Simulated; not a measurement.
# Li5H5: results and run times by method

Li5H5 has 10 atoms, and is taken here with a charge of +1 and with spin multiplicity 2. A run at the CCSD(T)/def2-TZVPP level (165 basis functions) took 4.1 min, on 4 threads of an Arm Neoverse V2, building on an earlier run.

Neighbour distances: Li–Li 2.46 to 3.16 Å, Li–H 1.62 to 1.98 Å, H–H 0.76 Å. Single points, computed with an electronic-structure code. Settings: unrestricted; no search from other starts; started from an earlier run. Each run used 4 threads of an Arm Neoverse V2.
- PBE-D4 (def2-TZVP, 100 functions; also forces): 1.1 s; energy −40.28121 hartree
- r²SCAN-D4 (def2-TZVP, 100 functions): 2.1 s; energy −40.38504 hartree
- PBE0-D4 (def2-TZVP, 100 functions): 1.2 s; energy −40.31089 hartree
- ωB97M-V (def2-TZVP, 100 functions): 8.0 s; energy −40.33923 hartree
- PBE-QIDH (def2-TZVP, 100 functions; no frozen orbitals): 1.4 s; energy −40.31996 hartree
- CCSD(T) (def2-TZVPP, 165 functions; no frozen orbitals): 4.1 min; energy −40.33362 hartree, correlation energy −0.33400 hartree

No ratio to PBE-D4/def2-TZVP is drawn for the higher levels, since the runs differ in settings.

The CCSD(T)/def2-TZVPP run was launched with `dft run in.yaml --threads 4 --pin off --events-out ev --progress --plain --max-ram 3916MiB`.

Each time is the wall time of a single run on a host shared with other jobs, which makes it rough. The times of the program are those of a development build of December 2026. The results hold for the settings shown, and need not be converged.
